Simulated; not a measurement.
# SiNH4OF at 2 levels of theory: results, times and hardware

SiNH4OF (SMILES N[SiH](O)F) has 8 atoms, and is taken here as neutral and with spin multiplicity 3, which need not be its ground state. A run at the PBE0/def2-TZVPD level (196 basis functions) needed 9.6 s, on 2 threads of an Arm Neoverse V1. Every run below took under ten seconds.

Neighbour distances include: Si–F 1.63 Å, Si–O 1.65 Å, Si–N 1.69 Å, Si–H 1.48 Å. Single point, computed with an electronic-structure code. Settings: def2-TZVPD (196 functions); unrestricted. PBE0 took 9.6 s on 2 threads of an Arm Neoverse V1. Result: energy −521.39081 hartree.

Another geometry was used too. Neighbour distances include: Si–F 1.61 Å, Si–O 1.61 Å, Si–N 1.72 Å, Si–H 1.45 Å. Single point, run with an electronic-structure code. Settings: def2-SVP (80 functions); unrestricted; no search from other starts. r²SCAN-D4 took 2.4 s on 2 threads of an Arm Neoverse V1. Result: energy −521.19110 hartree.

The PBE0/def2-TZVPD run was launched with `dft run input.yaml --threads 2 --pin off --max-ram 4350MiB --events-out events.jsonl --progress --plain --runs-dir runs`.

Each time is the wall time of a single run on a shared host, where other jobs can slow it. The program was a development build of December 2026, and later builds may differ in speed. Unless noted, its times include a search for a lower state from other starts. The results hold for the settings shown, and need not be converged.
